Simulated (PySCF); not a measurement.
# C2N2Sm at 2 levels of theory: results, times and hardware

C2N2Sm has 5 atoms, and is taken here as neutral and with spin multiplicity 1. A run at the CAM-B3LYP level (87 basis functions) took 4.1 s in PySCF, on 2 threads of an Arm Neoverse V2, building on an earlier run.

Neighbour distances: Sm–N 2.46 Å, Sm–C 2.81 Å, C–N 1.18 Å. Single points with forces, run with PySCF 2.14.0. Settings: Sm lcecp-0-SVP with ECP52, N def2-SVP, C def2-SVP (87 functions); density fitting; 6 f electrons in the core, outside the multiplicity; started from an earlier run. Each one ran with 2 threads of an Arm Neoverse V2.

| Method | Energy (hartree) | HOMO–LUMO gap (eV) | Dipole (D) | Wall time |
| --- | --- | --- | --- | --- |
| M06-L | −214.41501 | 4.60 | 2.17 | 4.9 s |
| CAM-B3LYP | −214.31345 | 7.98 | 2.25 | 4.1 s |

No ratio is drawn from the two times, because of a start from an earlier run.

The CAM-B3LYP run was launched with `OMP_NUM_THREADS=2 python run.py`.

Times are wall-clock times, each measured once on a shared host, where other jobs can slow it. The results hold for the settings shown, and need not be converged.
